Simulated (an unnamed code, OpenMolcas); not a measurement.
# Timings for NaHS: PBE, PBE0 and more

NaHS has 3 atoms, and is taken here with a charge of −1 and with spin multiplicity 2.

Neighbour distances: Na–S 2.48 Å, S–H 1.34 Å. Single points, computed with the unnamed code. Settings: STO-3G (19 functions); unrestricted. Each one ran with 1 thread of an Arm Neoverse V2.

| Method | Energy (hartree) | Correlation energy (hartree) | Wall time | Notes |
| --- | --- | --- | --- | --- |
| PBE | −553.93685 | – | 1.4 s |  |
| revPBE | −554.13009 | – | 1.4 s |  |
| r²SCAN | −554.20281 | – | 3.6 s |  |
| HF | −553.19821 | – | 0.10 s |  |
| B3LYP | −554.26094 | – | 1.8 s |  |
| HSE06 | −554.01274 | – | 2.1 s |  |
| PBE0 | −554.02521 | – | 1.8 s |  |
| B2PLYP | −553.97417 | – | 2.1 s | 6 frozen orbitals |
| MP2 | −553.25525 | −0.05704 | 0.10 s | 6 frozen orbitals |
| RPA@PBE | −553.31453 | −0.12518 | 1.5 s | 6 frozen orbitals |
| CCSD(T) | −553.26562 | −0.06741 | 0.28 s | 6 frozen orbitals |
| CCSDT | −553.26566 | −0.06745 | 1.1 s | 6 frozen orbitals |
| CCSDT(Q) | −553.26552 | −0.06732 | 3.0 s | 6 frozen orbitals |
| CCSDTQ | −553.26553 | −0.06733 | 56 s | 6 frozen orbitals |
| full CI | −553.26552 | – | 2.3 s | 6 frozen orbitals |

No ratio to PBE is drawn for the higher levels, because of different settings or searches for a lower state.

The geometry is the same as above. Single points, run with OpenMolcas 26.06.

| Method | Basis | Energy (hartree) | Notes |
| --- | --- | --- | --- |
| PBE | def2-TZVPPD (103 functions) | −560.86910 | unrestricted |
| r²SCAN | def2-TZVPPD (103 functions) | −561.09831 | unrestricted |
| HF | def2-TZVPPD (103 functions) | −560.03349 | unrestricted |
| PBE0 | def2-TZVPPD (103 functions) | −560.91644 | unrestricted |
| CCSD | Ahlrichs_VDZ (22 functions) | −559.83547 | 6 frozen orbitals; restricted open-shell |

The highest filled level lies above zero in at least one run, where the extra charge is then held only by the finite basis.

The PBE0/def2-TZVPPD run was launched with `pymolcas mol.inp > mol.log`.

Times are wall-clock times, each measured once on a host shared with other jobs, which makes it rough. The times of the unnamed code are those of a development build of December 2026. Unless noted, its times include a search for a lower state from other starts. The results hold for the settings shown, and need not be converged.
